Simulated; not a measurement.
C3H4Mg at 2 levels of theory: results, times and hardware

C3H4Mg (SMILES C[C]1=[CH][Mg]1) has 8 atoms, and is taken here as neutral and with spin multiplicity 3, which need not be its ground state. A run at the r²SCAN-D4/def2-SVP level (80 basis functions) finished in 4.5 s, on 2 threads of an Intel Xeon at 2.5 GHz (Skylake/Cascade Lake). Every run below took under ten seconds.

Neighbour distances: Mg–C 2.22 to 2.26 Å, C–C 1.29 to 1.50 Å, C–H 1.09 Å. Single points, computed with an electronic-structure code. Settings: unrestricted. Each run used 2 threads of an Intel Xeon at 2.5 GHz (Skylake/Cascade Lake).

Method     Basis                    Energy (hartree)  Wall time  Notes
r²SCAN-D4  def2-SVP (80 functions)  −316.42570        4.5 s      no search from other starts
HF         STO-3G (28 functions)    −311.46209        1.6 s

No cost ratio is given, since the runs differ in settings.

The r²SCAN-D4/def2-SVP run was launched with:
    dft run input.yaml --threads 2 --pin off --max-ram 4350MiB --events-out events.jsonl --progress --plain --runs-dir runs

Times are wall-clock times, each measured once on a shared host, where other jobs can slow it. The times of the program are those of a development build of December 2026. Unless noted, its times include a search for a lower state from other starts. Results belong to these settings; their convergence is not shown here.
